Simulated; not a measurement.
# How long does HSE06 take for Ga2SiS?

The system is a crystal of composition Ga2SiS. A run at the HSE06 level (4 atoms, 6×6×4 k mesh) finished in 21 min, on 1 thread of an Arm Neoverse V2.

Cell: 4 atoms, space group P-4m2, edges of 4.075, 4.075 and 5.394 Å, angles of 90°, 22.39 Å³ per atom. Single points, run with an electronic-structure code. Settings: plane waves to 420 eV with PAW; no spin polarisation. Hardware for each run: 1 thread of an Arm Neoverse V2.

| Method | k mesh | Gap (eV) | Pressure (GPa) | Largest force (eV/Å) | Wall time | Notes |
| --- | --- | --- | --- | --- | --- | --- |
| PBE | 10×10×8 | 0.35 | – | – | 23 s | started from an earlier run; also analysis of states |
| PBEsol | 10×10×8 | 0.25 | −2.6 | 0.026 | 2.3 min | also forces, stress, bands on a path, DOS, Bader charges, populations and fields on a grid |
| HSE06 | 6×6×4 | 1.03 | −1.6 | 0.041 | 21 min | also forces, stress, bands on a path, DOS, populations and fields on a grid |

No ratio to PBE is drawn for HSE06, since the runs differ in settings.

The HSE06 run was launched with `dft run input.yaml --threads 1 --pin off --max-ram 2560MiB --backend cpu --events-out ev --progress --plain --runs-dir out`.

Times are wall-clock times, each measured once on a host shared with other jobs, which makes it rough. The times of the program are those of a development build of December 2026. Gaps are read on the k mesh, which can miss the band edges. Results belong to these settings; their convergence is not shown here.
